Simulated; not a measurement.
# Timings for BSi2H5OF: HF and r²SCAN

BSi2H5OF (SMILES F[SiH]BO[SiH3]) has 10 atoms, and is taken here as neutral and with spin multiplicity 2. A run at the r²SCAN-D4/def2-SVP level (103 basis functions) finished in 3.6 s, on 2 threads of an Arm Neoverse V2.

Neighbour distances include: Si–F 1.64 Å, Si–O 1.60 Å, B–Si 1.89 Å, B–O 1.35 Å. Single points, computed with an electronic-structure code. Settings: unrestricted. Each run used 2 threads of an Arm Neoverse V2.
- r²SCAN-D4 (def2-SVP, 103 functions; no search from other starts): 3.6 s; energy −781.47050 hartree
- HF (STO-3G, 38 functions): 0.22 s; energy −770.38223 hartree

No cost ratio is given, since the runs differ in settings.

The r²SCAN-D4/def2-SVP run was launched with `dft run input.yaml --threads 2 --pin off --max-ram 4350MiB --events-out events.jsonl --progress --plain --runs-dir runs`.

Each time is the wall time of a single run on a shared host, where other jobs can slow it. The program was a development build of December 2026, and later builds may differ in speed. Unless noted, its times include a search for a lower state from other starts. Results belong to these settings; their convergence is not shown here.
